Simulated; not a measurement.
# C3H10GaNO: results and run times by method

C3H10GaNO has 16 atoms, and is taken here as neutral and with spin multiplicity 1. A run at the r²SCAN-D4/def2-SVP level (152 basis functions) took 5.7 s, on 2 threads of an Intel Xeon at 2.5 GHz (Skylake/Cascade Lake).

Neighbour distances include: Ga–O 2.11 Å, Ga–C 2.03 Å, C–O 1.41 to 1.52 Å, C–N 1.41 Å. Single points, computed with an electronic-structure code. Hardware for each run: 2 threads of an Intel Xeon at 2.5 GHz (Skylake/Cascade Lake).
- r²SCAN-D4 (def2-SVP, 152 functions; no search from other starts): 5.7 s; energy −2174.54344 hartree, HOMO–LUMO gap 5.24 eV
- HF (STO-3G, 53 functions): 1.3 s; energy −2146.47301 hartree

No cost ratio is given, since the runs differ in settings.

The r²SCAN-D4/def2-SVP run was launched with `dft run input.yaml --threads 2 --pin off --max-ram 5220MiB --events-out events.jsonl --progress --plain --runs-dir runs`.

Times are wall-clock times, each measured once on a shared host, where other jobs can slow it. The times of the program are those of a development build of December 2026. Unless noted, its times include a search for a lower state from other starts. Results belong to these settings; their convergence is not shown here.
